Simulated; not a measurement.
# Timings for ZnSiNH2Cl: HF and r²SCAN

ZnSiNH2Cl (SMILES N=[SiH][Zn][Cl]) has 6 atoms, and is taken here as neutral and with spin multiplicity 1. A run at the r²SCAN-D4/def2-SVP level (91 basis functions) took 2.0 s, on 2 threads of an Arm Neoverse V2. Every run below took under ten seconds.

Neighbour distances include: Zn–Cl 2.17 Å, Zn–Si 2.36 Å, Si–N 1.61 Å, Si–H 1.48 Å. Single points, computed with an electronic-structure code. Each one ran with 2 threads of an Arm Neoverse V2.

| Method | Basis | Energy (hartree) | HOMO–LUMO gap (eV) | Wall time | Notes |
| --- | --- | --- | --- | --- | --- |
| r²SCAN-D4 | def2-SVP (91 functions) | −2584.41762 | 3.46 | 2.0 s | no search from other starts |
| HF | STO-3G (43 functions) | −2552.32717 | – | 1.3 s |  |

No ratio is drawn from the two times, since the runs differ in settings.

The r²SCAN-D4/def2-SVP run was launched with `dft run input.yaml --threads 2 --pin off --max-ram 4350MiB --events-out events.jsonl --progress --plain --runs-dir runs`.

Each time is the wall time of a single run on a shared host, where other jobs can slow it. The program was a development build of December 2026, and later builds may differ in speed. Unless noted, its times include a search for a lower state from other starts. Results belong to these settings; their convergence is not shown here.
